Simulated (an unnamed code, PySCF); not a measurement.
# How long does X3LYP take for C6H5BF2?

C6H5BF2 (SMILES FB(F)C1=CC2C3C1C23) has 14 atoms, and is taken here as neutral and with spin multiplicity 1. An NMR calculation at the X3LYP/IGLO-II level (228 basis functions) needed 42 s in PySCF, on 1 thread of an Intel Xeon Platinum 8488C (Sapphire Rapids).

Neighbour distances: B–F 1.32 Å, C–C 1.35 to 1.52 Å, B–C 1.53 Å, C–H 1.07 to 1.08 Å. NMR calculations, run with PySCF 2.14.0 (with in-house routines). Settings: density fitting. Hardware for each run: 1 thread of an Intel Xeon Platinum 8488C (Sapphire Rapids).

| Method | Basis | Mean C shielding (ppm) | Mean H shielding (ppm) | HOMO–LUMO gap (eV) | Wall time | Notes |
| --- | --- | --- | --- | --- | --- | --- |
| KT2 | pcSseg-0 (91 functions) | 110.1 | 29.26 | 3.87 | 35 s | also field gradients and a triplet excitation |
| PBE0 | STO-3G (50 functions) | 164.2 | 29.62 | 6.74 | 6.7 s |  |
| X3LYP | IGLO-II (228 functions) | 97.8 | 28.12 | 5.31 | 42 s | continuum solvent, chloroform; also field gradients |

No ratio to KT2/pcSseg-0 is drawn for PBE0/STO-3G or X3LYP/IGLO-II, since the runs differ in settings.

Neighbour distances: B–F 1.32 Å, C–C 1.35 to 1.52 Å, B–C 1.53 Å, C–H 1.07 to 1.08 Å. Single point, run with the unnamed code. Settings: def2-SVP (151 functions); no search from other starts. r²SCAN-D4 result: energy −455.63473 hartree.

The r²SCAN-D4/def2-SVP run was launched with `dft run input.yaml --threads 4 --pin off --max-ram 7830MiB --events-out events.jsonl --progress --plain --runs-dir runs`.

Times are wall-clock times, each measured once on a shared host, where other jobs can slow it. Results belong to these settings; their convergence is not shown here.
